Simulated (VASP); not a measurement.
# NaF (Villiaumite) (Fm-3m) in VASP: elastic constants with PBE

Aim: the elastic constants of NaF (Villiaumite) with PBE.

All numbers are computed with VASP 6.6.1; they aren't measurements. Logs are shortened: lines on timing, memory, paths and dates and some standing lists are left out, and cuts for length are marked.

## (1) Starting point

It takes space group Fm-3m (No. 225, cubic). Conventional cell: a = 4.701 Å, b = 4.701 Å, c = 4.701 Å, α = 90.00°, β = 90.00°, γ = 90.00°. Na (site symmetry m-3m) has 6 F at 2.35 Å as nearest neighbours. Around F (site symmetry m-3m) lie 6 Na at 2.35 Å.

## (2) Elastic constants, PBE

The input, INCAR:

```
PREC     = Accurate       # precision mode
ENCUT    = 600            # plane-wave cutoff, eV
EDIFF    = 1E-8           # SCF threshold, eV
ISMEAR   = 0              # smearing method
SIGMA    = 0.01           # smearing width, eV
LREAL    = F              # projectors in reciprocal space
LASPH    = T              # aspherical terms in the spheres
NELM     = 80             # most SCF steps
ALGO     = Normal         # electronic algorithm
ISIF     = 3              # what is computed and relaxed
LWAVE    = F              # write WAVECAR
LCHARG   = F              # write CHGCAR
GGA      = PE             # functional
IBRION   = 6              # ionic algorithm
NFREE    = 2            
POTIM    = 0.015          # step
NSW      = 1              # ionic steps
```

The input, KPOINTS:

```
regular mesh
0
Gamma
  8 8 8
```

The input, POSCAR:

```
NaF
1.0
    0.0000000000      2.3505023538      2.3505023538
    2.3505023538      0.0000000000      2.3505023538
    2.3505023538      2.3505023538      0.0000000000
Na F
1 1
Direct
    0.0000000000      0.0000000000      0.0000000000
    0.5000000000      0.5000000000      0.5000000000
```

Potentials or basis: VASP PAW PBE potentials, release 64 (Na_pv, F).

Launch:

```bash
> cat potpaw_PBE.64/Na_pv/POTCAR potpaw_PBE.64/F/POTCAR > POTCAR
> mpirun -np 1 vasp_std > vasp.out
```

OUTCAR:

```text
PREC = Accurate
   ENCUT = 600
   EDIFF = 1E-8
   ISMEAR = 0
   LREAL = F
   LASPH = T
   NELM = 80
   ISIF = 3
   GGA = PE
   IBRION = 6
   NFREE = 2
   POTIM = 0.015
   NSW = 1

 ion  position               nearest neighbor table
   1  0.000  0.000  0.000-
   2  0.500  0.500  0.500-

  LATTYP: Found a face centered cubic cell.
 ALAT       =     4.7010047076

  Lattice vectors:

 A1 = (   0.0000000000,   2.3505023538,   2.3505023538)
 A2 = (   2.3505023538,   0.0000000000,   2.3505023538)
 A3 = (   2.3505023538,   2.3505023538,   0.0000000000)

Analysis of symmetry for initial positions (statically):
=====================================================================
 Subroutine PRICEL returns:
 Original cell was already a primitive cell.

 Routine SETGRP: Setting up the symmetry group for a
 face centered cubic supercell.

 Subroutine GETGRP returns: Found 48 space group operations
 (whereof 48 operations were pure point group operations)
 out of a pool of 48 trial point group operations.

The static configuration has the point symmetry O_h .

Analysis of symmetry for dynamics (positions and initial velocities):
=====================================================================
 Subroutine PRICEL returns:
 Original cell was already a primitive cell.

 Routine SETGRP: Setting up the symmetry group for a
 face centered cubic supercell.

 Subroutine GETGRP returns: Found 48 space group operations
 (whereof 48 operations were pure point group operations)
 out of a pool of 48 trial point group operations.

The dynamic configuration has the point symmetry O_h .

 Subroutine INISYM returns: Found 48 space group operations
 (whereof 48 operations are pure point group operations),
 and found     1 'primitive' translations

----------------------------------------------------------------------------------------

                                     Primitive cell

  volume of cell :      25.9724

  direct lattice vectors                    reciprocal lattice vectors
     0.000000000  2.350502354  2.350502354    -0.212720485  0.212720485  0.212720485
     2.350502354  0.000000000  2.350502354     0.212720485 -0.212720485  0.212720485
     2.350502354  2.350502354  0.000000000     0.212720485  0.212720485 -0.212720485

  length of vectors
     3.324112307  3.324112307  3.324112307     0.368442687  0.368442687  0.368442687

  position of ions in fractional coordinates (direct lattice)
     0.000000000  0.000000000  0.000000000
     0.500000000  0.500000000  0.500000000

  ion indices of the primitive-cell ions
   primitive index   ion index
                 1           1
                 2           2

----------------------------------------------------------------------------------------

 KPOINTS: regular mesh

Automatic generation of k-mesh.
 Grid dimensions read from file:
 generate k-points for:    8    8    8

 Generating k-lattice:

  Cartesian coordinates                     Fractional coordinates (reciprocal lattice)
    -0.026590061  0.026590061  0.026590061     0.125000000  0.000000000  0.000000000
     0.026590061 -0.026590061  0.026590061     0.000000000  0.125000000  0.000000000
[... 106 lines left out ...]
  free energy    TOTEN  =        -8.57122543 eV

  energy without entropy =       -8.57122543  energy(sigma->0) =       -8.57122543

------------------------ aborting loop because EDIFF is reached ----------------------------------------

  FORCE on cell =-STRESS in cart. coord.  units (eV):
  Direction    XX          YY          ZZ          XY          YZ          ZX
  --------------------------------------------------------------------------------------
  -------------------------------------------------------------------------------------
  Total       -0.0366497     -0.0366497     -0.0366497     -0.0000000      0.0000000      0.0000000
  in kB       -2.2608338     -2.2608338     -2.2608338     -0.0000000      0.0000000      0.0000000
  external PRESSURE =      -2.2608338 kB  Pullay stress =       0.0000000 kB
[... 89 lines left out ...]
  FREE ENERGIE OF THE ION-ELECTRON SYSTEM (eV)
  ---------------------------------------------------
  free  energy   TOTEN  =        -8.5700130189 eV

  energy  without entropy=       -8.5700130189  energy(sigma->0) =       -8.57001302

[... ionic steps 4 to 14 ...]

--------------------------------------- Ionic step       15  -------------------------------------------

 number of electron      13.9999999 magnetization

------------------------ aborting loop because EDIFF is reached ----------------------------------------
[... 67 lines left out ...]
--------------------------------------- Ionic step       17  -------------------------------------------

 number of electron      14.0000003 magnetization

 Free energy of the ion-electron system (eV)
  ---------------------------------------------------
  ext. energy  EPLUGINS =         0.00000000
  ---------------------------------------------------
  free energy    TOTEN  =        -8.57100496 eV

  energy without entropy =       -8.57100496  energy(sigma->0) =       -8.57100496

 E-fermi :  -2.1724     XC(G=0):  -8.9507

 val. band max:       -2.2679061001   @ k =   0.0000   0.0000   0.0000
 cond. band min:       3.8074352704   @ k =   0.0000   0.0000   0.0000
 fundamental gap:      6.0753413705
 Fermi energy:        -2.1723581850

 k-point     1 :       0.0000    0.0000    0.0000
  band No.  band energies     occupation
      1     -21.3765      2.00000
      2     -21.3434      2.00000
      3     -21.3434      2.00000
      4     -21.3386      2.00000
      5      -2.2679      2.00000
      6      -2.2679      2.00000
      7      -2.2679      2.00000
      8       3.8074      0.00000
      9      16.4023      0.00000
     10      16.4026      0.00000
     11      16.4026      0.00000
[... 309 lines left out ...]
 k-point    24 :      -0.3750    0.2500    0.1250
  band No.  band energies     occupation
      1     -21.8992      2.00000
      2     -21.3903      2.00000
      3     -21.3701      2.00000
      4     -20.6692      2.00000
      5      -3.5011      2.00000
      6      -2.8095      2.00000
      7      -2.5807      2.00000
      8       9.2391      0.00000
      9      10.1055      0.00000
     10      14.4064      0.00000
     11      16.2083      0.00000

 [... further k-points ...]
[... 5 lines left out ...]
  --------------------------------------------------------------------------------------
  -------------------------------------------------------------------------------------
  Total       -0.0331485     -0.0369150     -0.0369150      0.0000000      0.0000000     -0.0000000
  in kB       -2.0448561     -2.2771998     -2.2771998      0.0000000      0.0000000     -0.0000000
  external PRESSURE =      -2.1997519 kB  Pullay stress =       0.0000000 kB
[... 17 lines left out ...]
  FREE ENERGIE OF THE ION-ELECTRON SYSTEM (eV)
  ---------------------------------------------------
  free  energy   TOTEN  =        -8.5710049579 eV

  energy  without entropy=       -8.5710049579  energy(sigma->0) =       -8.57100496

 INTERNAL STRAIN TENSORS FROM STRAINED CELLS
 ============================================

 INTERNAL STRAIN TENSOR FOR ION    1 for displacements in x,y,z  (eV/Angst):
          X           Y           Z          XY          YZ          ZX
  --------------------------------------------------------------------------------
  x     0.00000    -0.00000    -0.00000     0.00000    -0.00000    -0.00000
  y     0.00000     0.00000    -0.00000     0.00000     0.00000     0.00000
  z     0.00000    -0.00000    -0.00000     0.00000    -0.00000     0.00000

 INTERNAL STRAIN TENSORS FROM DISPLACED ATOMS
 ============================================

 INTERNAL STRAIN TENSOR FOR ION    1 for displacements in x,y,z  (eV/Angst):
          X           Y           Z          XY          YZ          ZX
  --------------------------------------------------------------------------------
  x     0.00000     0.00000     0.00000     0.00000     0.00000     0.00000
  y     0.00000     0.00000     0.00000     0.00000     0.00000     0.00000
  z     0.00000     0.00000     0.00000     0.00000     0.00000     0.00000

 INTERNAL STRAIN TENSOR FOR ION    2 for displacements in x,y,z  (eV/Angst):
          X           Y           Z          XY          YZ          ZX
  --------------------------------------------------------------------------------
  x     0.00000     0.00000     0.00000     0.00000     0.00000     0.00000
  y     0.00000     0.00000     0.00000     0.00000     0.00000     0.00000
  z     0.00000     0.00000     0.00000     0.00000     0.00000     0.00000

 Eigenvectors and eigenvalues of the dynamical matrix
 ----------------------------------------------------

   1 f  =    6.812926 THz    42.806880 2PiTHz  227.254766 cm-1    28.175987 meV
             X         Y         Z           dx          dy          dz
      0.000000  0.000000  0.000000    -0.590593   -0.326915    0.000000
      2.350502  2.350502  2.350502     0.645492    0.357304    0.000000
[... 21 lines left out ...]
   6 f/i=    0.021967 THz     0.138025 2PiTHz    0.732751 cm-1     0.090850 meV
             X         Y         Z           dx          dy          dz
      0.000000  0.000000  0.000000     0.737222    0.008098    0.027642
      2.350502  2.350502  2.350502     0.674521    0.007410    0.025291

--------------------------------------------------------------------------------------------------------

 ELASTIC MODULI CONTR FROM IONIC RELAXATION (kBar)
 Direction    XX          YY          ZZ          XY          YZ          ZX
 --------------------------------------------------------------------------------
 XX           0.0000      0.0000      0.0000      0.0000      0.0000      0.0000
 YY           0.0000      0.0000      0.0000      0.0000      0.0000      0.0000
 ZZ           0.0000      0.0000      0.0000      0.0000      0.0000      0.0000
 XY           0.0000      0.0000      0.0000      0.0000      0.0000      0.0000
 YZ           0.0000      0.0000      0.0000      0.0000      0.0000      0.0000
 ZX           0.0000      0.0000      0.0000      0.0000      0.0000      0.0000
 --------------------------------------------------------------------------------

 TOTAL ELASTIC MODULI (kBar)
 Direction    XX          YY          ZZ          XY          YZ          ZX
 --------------------------------------------------------------------------------
 XX         905.3888    211.0951    211.0951      0.0000     -0.0000      0.0000
 YY         211.0951    905.3888    211.0951     -0.0000      0.0000      0.0000
 ZZ         211.0951    211.0951    905.3888     -0.0000      0.0000     -0.0000
 XY           0.0000     -0.0000     -0.0000    264.0531     -0.0000      0.0000
 YZ          -0.0000      0.0000      0.0000     -0.0000    264.0531      0.0000
 ZX           0.0000      0.0000     -0.0000      0.0000      0.0000    264.0531
 --------------------------------------------------------------------------------
```

It took 6.7 min on 1 thread of Intel Xeon Platinum 8259CL at 2.50GHz (Skylake/Cascade Lake), shared host; peak memory 0.22 GiB.

What came out:

- Elastic constants C11, C12, C44: 90, 21, 26 GPa
- Voigt bulk modulus: 44 GPa
- Highest phonon frequency at Γ, LO-TO splitting left out: 227 cm⁻¹

Phonon frequencies in cm⁻¹ (negative: imaginary):
```csv
q point,frequencies
"(0.000, 0.000, 0.000)",-1 -1 -1 227 227 227
```

Elastic tensor in Voigt notation (GPa, in the Cartesian axes of the cell as first typed):
```
90 21 21  0  0  0
21 90 21  0  0  0
21 21 90  0  0  0
 0  0  0 26  0  0
 0  0  0  0 26  0
 0  0  0  0  0 26
```

Clamped-ion elastic tensor (GPa):
```
90 21 21  0  0  0
21 90 21  0  0  0
21 21 90  0  0  0
 0  0  0 26  0  0
 0  0  0  0 26  0
 0  0  0  0  0 26
```

On the elastic constants: the cell is under a tension of 0.23 GPa (a pressure of −0.23 GPa), the mean of the first three numbers on the first "in kB" line of OUTCAR. VASP's IBRION = 6 tables leave the pressure out of the nine constants of the upper-left block (C11, C12, …, C33). This is a convention, and it matters only for a stressed cell: the moduli and the test of stability need the slopes of stress against strain, which include it. So 0.23 GPa was taken from those nine, and the others, such as C44, are unchanged. That makes C11 90 GPa in place of 91. The table in the OUTCAR excerpt is as VASP printed it.
